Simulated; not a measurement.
# Timings for C5H5BFP: HF and r²SCAN

C5H5BFP (SMILES Bc1ccc(F)pc1) has 13 atoms, and is taken here as neutral and with spin multiplicity 1. A run at the r²SCAN-D4/def2-SVP level (141 basis functions) took 3.3 s, on 2 threads of an Intel Xeon Platinum 8259CL (Cascade Lake). Every run below took under ten seconds.

Neighbour distances include: C–P 1.73 to 1.74 Å, C–F 1.35 Å, C–C 1.38 to 1.40 Å, B–C 1.55 Å. Single points, computed with an electronic-structure code. Each run used 2 threads of an Intel Xeon Platinum 8259CL (Cascade Lake).
- r²SCAN-D4 (def2-SVP, 141 functions; no search from other starts): 3.3 s; energy −659.00370 hartree, HOMO–LUMO gap 3.75 eV
- HF (STO-3G, 49 functions): 0.51 s; energy −649.21879 hartree

No cost ratio is given, since the runs differ in settings.

The r²SCAN-D4/def2-SVP run was launched with `dft run input.yaml --threads 2 --pin off --max-ram 5220MiB --events-out events.jsonl --progress --plain --runs-dir runs`.

Times are wall-clock times, each measured once on a shared host, where other jobs can slow it. The program was a development build of December 2026, and later builds may differ in speed. Unless noted, its times include a search for a lower state from other starts. Results belong to these settings; their convergence is not shown here.
